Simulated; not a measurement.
# What PBE and r²SCAN cost for NbH3

The system is a crystal of composition NbH3. A run at the r²SCAN level (8 atoms, 10×10×8 k mesh) finished in 24 s, on 1 thread of an Intel Xeon at 2.7 GHz. Every run below took under a minute.

Starting cell: 8 atoms, space group Pmmn, edges of 3.249, 3.530 and 4.646 Å, angles of 90°, 6.66 Å³ per atom. Relaxation of cell and atoms, computed with an electronic-structure code. Settings: plane waves to 420 eV with PAW; a 10×10×8 k mesh; no spin polarisation. PBE took 54 s on 1 thread of an Intel Xeon at 2.7 GHz. Result: relaxed volume 6.66 Å³/atom, no gap.

Another cell: 8 atoms, space group Pmmn, edges of 3.253, 3.526 and 4.642 Å, angles of 90°, 6.66 Å³ per atom. Single point with forces and stress, computed with an electronic-structure code. Settings: plane waves to 500 eV with PAW; a 10×10×8 k mesh; no spin polarisation. r²SCAN took 24 s on 1 thread of an Intel Xeon at 2.7 GHz. Result: no gap, pressure −1.3 GPa, largest force 0.198 eV/Å.

The r²SCAN run was launched with `dft run input.yaml --threads 1 --pin off --max-ram 2560MiB --backend cpu --events-out ev --progress --plain --runs-dir out`.

Each time is the wall time of a single run on a shared host, where other jobs can slow it. The times of the program are those of a development build of December 2026. The results hold for the settings shown, and need not be converged.
